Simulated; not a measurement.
# The cost of calculations on C2H4FSi

C2H4FSi (SMILES CC=[Si-]F) has 8 atoms, and is taken here with a charge of −1 and with spin multiplicity 1. A run at the CCSD(T)/def2-SVPD level (119 basis functions) took 37 s, on 2 threads of an AMD EPYC (Zen 3). Every run below took under a minute.

Neighbour distances: Si–F 1.78 Å, Si–C 1.78 Å, C–C 1.52 Å, C–H 1.11 to 1.12 Å. Single points, computed with an electronic-structure code. Hardware for each run: 2 threads of an AMD EPYC (Zen 3).
- PBE0 (def2-TZVPD, 193 functions; also forces): 14 s; energy −467.75812 hartree, HOMO–LUMO gap 4.36 eV
- MP2 (def2-TZVPPD, 230 functions; 8 frozen orbitals): 19 s; energy −467.25049 hartree, correlation energy −0.72734 hartree
- CCSD(T) (def2-SVPD, 119 functions; 8 frozen orbitals): 37 s; energy −466.88036 hartree, correlation energy −0.66076 hartree

No ratio to PBE0/def2-TZVPD is drawn for MP2/def2-TZVPPD or CCSD(T)/def2-SVPD, since the runs differ in settings.

Another geometry was used too. Neighbour distances: Si–F 1.81 Å, Si–C 1.77 Å, C–C 1.50 Å, C–H 1.10 to 1.11 Å. Single point, run with an electronic-structure code. Settings: def2-SVPD (119 functions); no search from other starts. r²SCAN-D4 took 5.7 s on 2 threads of an AMD EPYC (Zen 3). Result: energy −467.65420 hartree.

The CCSD(T)/def2-SVPD run was launched with `dft run input.yaml --threads 2 --pin off --max-ram 4350MiB --events-out events.jsonl --progress --plain --runs-dir runs`.

Times are wall-clock times, each measured once on a host shared with other jobs, which makes it rough. The times of the program are those of a development build of December 2026. Unless noted, its times include a search for a lower state from other starts. The results hold for the settings shown, and need not be converged.
